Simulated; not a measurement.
# C4H3FO2S: results and run times by method

C4H3FO2S (SMILES Cc1oc(=S)oc1F) has 11 atoms, and is taken here as neutral and with spin multiplicity 1. A run at the CCSD(T)/def2-SVP level (131 basis functions) needed 30 s, on 4 threads of an Arm Neoverse V1.

Neighbour distances include: C–S 1.62 Å, C–F 1.30 Å, C–O 1.35 to 1.39 Å, C–C 1.34 to 1.47 Å. Single points, computed with an electronic-structure code. Hardware for each run: 4 threads of an Arm Neoverse V1.
- MP2 (def2-TZVPP, 301 functions; 12 frozen orbitals): 12 s; energy −801.54211 hartree, correlation energy −1.50425 hartree
- CCSD(T) (def2-SVP, 131 functions; 12 frozen orbitals): 30 s; energy −800.68724 hartree, correlation energy −1.27007 hartree

No ratio is drawn from the two times, since the runs differ in settings.

Another geometry was used too. Neighbour distances include: C–S 1.61 Å, C–F 1.32 Å, C–O 1.35 to 1.38 Å, C–C 1.34 to 1.48 Å. Single point, run with an electronic-structure code. Settings: def2-SVP (131 functions); no search from other starts. r²SCAN-D4 took 2.1 s on 4 threads of an Arm Neoverse V1. Result: energy −802.02089 hartree.

The CCSD(T)/def2-SVP run was launched with `dft run input.yaml --threads 4 --pin off --max-ram 7830MiB --events-out events.jsonl --progress --plain --runs-dir runs`.

Each time is the wall time of a single run on a shared host, where other jobs can slow it. The times of the program are those of a development build of December 2026. Unless noted, its times include a search for a lower state from other starts. Results belong to these settings; their convergence is not shown here.
